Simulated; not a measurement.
# How long does r²SCAN take for C2H8AlO2?

C2H8AlO2 (SMILES CC[OH+][AlH][OH]) has 13 atoms, and is taken here with a charge of +1 and with spin multiplicity 1. A run at the r²SCAN-D4/def2-SVP level (114 basis functions) took 2.2 s, on 2 threads of an Arm Neoverse V1. Every run below took under ten seconds.

Neighbour distances include: Al–O 1.62 to 1.80 Å, C–O 1.46 Å, C–C 1.51 Å, Al–H 1.49 Å. Single points, run with an electronic-structure code. Hardware for each run: 2 threads of an Arm Neoverse V1.
- r²SCAN-D4 (def2-SVP, 114 functions; no search from other starts): 2.2 s; energy −473.32393 hartree
- HF (STO-3G, 37 functions): 0.18 s; energy −466.10727 hartree

No ratio is drawn from the two times, since the runs differ in settings.

The r²SCAN-D4/def2-SVP run was launched with `dft run input.yaml --threads 2 --pin off --max-ram 4350MiB --events-out events.jsonl --progress --plain --runs-dir runs`.

Times are wall-clock times, each measured once on a host shared with other jobs, which makes it rough. The program was a development build of December 2026, and later builds may differ in speed. Unless noted, its times include a search for a lower state from other starts. The results hold for the settings shown, and need not be converged.
